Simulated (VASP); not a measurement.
# Ti4Sn3Se6S8: results and run times by method

The system is an interface cell of composition Ti4Sn3Se6S8. A run at the r²SCAN+rVV10 level (21 atoms, 6×6×1 k mesh) needed 3.9 h in VASP, with 1 MPI rank on an Intel Xeon.

Cell: 21 atoms, edges of 6.716, 6.716 and 24.240 Å, angles of 90°, 90° and 120°. Single points with forces and stress, computed with VASP 6.6.1. Settings: a 6×6×1 k mesh; no spin polarisation.
- PBE (plane waves to 400 eV with PAW (S, Se, Sn_d, Ti_sv); also fields on a grid): 80 min with 1 MPI rank on an AMD EPYC (Zen 5); no gap, largest force 0.338 eV/Å
- r²SCAN+rVV10 (plane waves to 440 eV with PAW (S, Se, Sn_d, Ti_sv)): 3.9 h with 1 MPI rank on an Intel Xeon; gap 0.11 eV, largest force 0.033 eV/Å

No cost ratio is given, since the runs differ in hardware and settings. The time of r²SCAN+rVV10 includes a first step with PBE, which took 77 min.

Each step of the r²SCAN+rVV10 run was launched with `mpirun -np 1 vasp_std > vasp.out`.

Each time is the wall time of a single run on a shared host, where other jobs can slow it. Gaps lie between the cell's highest filled and lowest empty level on the k mesh. The results hold for the settings shown, and need not be converged.
